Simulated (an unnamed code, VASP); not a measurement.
# In3AlSbAs3 at 3 levels of theory: results, times and hardware

The system is an interface cell of composition In3AlSbAs3. A run at the HSE06 level (8 atoms, 4×4×1 k mesh) finished in the unnamed code, on one NVIDIA GB300 GPU and 8 threads of an Arm Neoverse V2.

Cell: 8 atoms, edges of 4.304, 4.304 and 12.216 Å, angles of 90°. Single points with forces, populations and analysis of states, run with the unnamed code. Settings: a 4×4×1 k mesh; no spin polarisation. Each run used one NVIDIA GB300 GPU and 8 threads of an Arm Neoverse V2.

| Method | Basis | Gap (eV) | Largest force (eV/Å) |
| --- | --- | --- | --- |
| r²SCAN | PAW, 500 eV | 0.37 | 0.070 |
| HSE06 | PAW, 420 eV | 0.65 | 0.061 |

The cell is the same as above. Single points with forces and stress, computed with VASP 6.6.1. Settings: no spin polarisation. Each one ran with 1 MPI rank on an AMD EPYC (Zen 5).

| Method | Basis | k mesh | Gap (eV) | Largest force (eV/Å) | Wall time | Notes |
| --- | --- | --- | --- | --- | --- | --- |
| PBEsol | PAW (Al, As, In_d, Sb), 400 eV | 6×6×2 | 0.06 | 0.038 | 2.5 min | also fields on a grid |
| r²SCAN | PAW (Al, As, In_d, Sb), 440 eV | 4×4×1 | 0.37 | 0.080 | 4.1 min | also fields on a grid |
| HSE06 | PAW (Al, As, In_d, Sb), 400 eV | 4×4×1 | 0.65 | 0.107 | 56 min |  |

No ratio to PBEsol is drawn for r²SCAN or HSE06, since the runs differ in settings. The times of r²SCAN and HSE06 include a first step with PBE, which took 48 s and 47 s.

The HSE06 (unnamed code) run was launched with `dft run in.yaml --threads 8 --pin off --max-ram 118750MiB --runs-dir r --events-out ev --progress --plain --backend cuda --devices 0,`.

Each time is the wall time of a single run on a shared host, where other jobs can slow it. Gaps lie between the cell's highest filled and lowest empty level on the k mesh. The results hold for the settings shown, and need not be converged.
